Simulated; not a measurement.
# The cost of calculations on YAgS2

The system is a crystal of composition YAgS2. A run at the HSE06 level (4 atoms, 6×6×6 k mesh) needed 3.9 min, on 4 threads of an Arm Neoverse V1. Every run below took under ten minutes.

Cell: 4 atoms, space group R3m, edges of 7.315 Å, angles of 31.5°, 23.71 Å³ per atom. Single points with forces and stress, computed with an electronic-structure code. Settings: no spin polarisation.

| Method | Basis | k mesh | Gap (eV) | Pressure (GPa) | Largest force (eV/Å) | Wall time | Hardware | Notes |
| --- | --- | --- | --- | --- | --- | --- | --- | --- |
| PBE | PAW, 420 eV | 8×8×8 | 1.68 | 0.6 | 0.016 | 5.2 s | 4 threads, Arm Neoverse V1 | also bands on a path |
| r²SCAN | PAW, 500 eV | 6×6×6 | 2.05 | 0.0 | 0.003 | 9.6 s | 2 threads, Arm Neoverse V1 |  |
| HSE06 | PAW, 420 eV | 6×6×6 | 2.67 | 0.2 | 0.143 | 3.9 min | 4 threads, Arm Neoverse V1 | also bands on a path and fields on a grid |

No ratio to PBE is drawn for r²SCAN or HSE06, since the runs differ in hardware or settings.

The starting cell is the same as above. Relaxation of cell and atoms, computed with an electronic-structure code. Settings: plane waves to 420 eV with PAW; a 4×4×4 k mesh; no spin polarisation. HSE06 took 7.2 min on 2 threads of an Arm Neoverse N1. Result: relaxed volume 23.87 Å³/atom, gap 2.72 eV.

Starting cell: 4 atoms, space group R3m, edges of 7.322 Å, angles of 31.6°, 23.96 Å³ per atom. Relaxations of cell and atoms, run with an electronic-structure code. Settings: a 6×6×6 k mesh; no spin polarisation. Each one ran with 2 threads of an Arm Neoverse N1.

| Method | Basis | Relaxed volume (Å³/atom) | Gap (eV) | Wall time |
| --- | --- | --- | --- | --- |
| PBEsol | PAW, 420 eV | 22.72 | 1.47 | 36 s |
| r²SCAN | PAW, 500 eV | 23.71 | 2.05 | 77 s |

No ratio is drawn from the two times, since the runs differ in settings.

The HSE06 (single point) run was launched with `dft run input.yaml --threads 4 --pin off --max-ram 4608MiB --backend cpu --events-out ev --progress --plain --runs-dir out`.

Times are wall-clock times, each measured once on a host shared with other jobs, which makes it rough. The program was a development build of December 2026, and later builds may differ in speed. Gaps are read on the k mesh, which can miss the band edges. The results hold for the settings shown, and need not be converged.
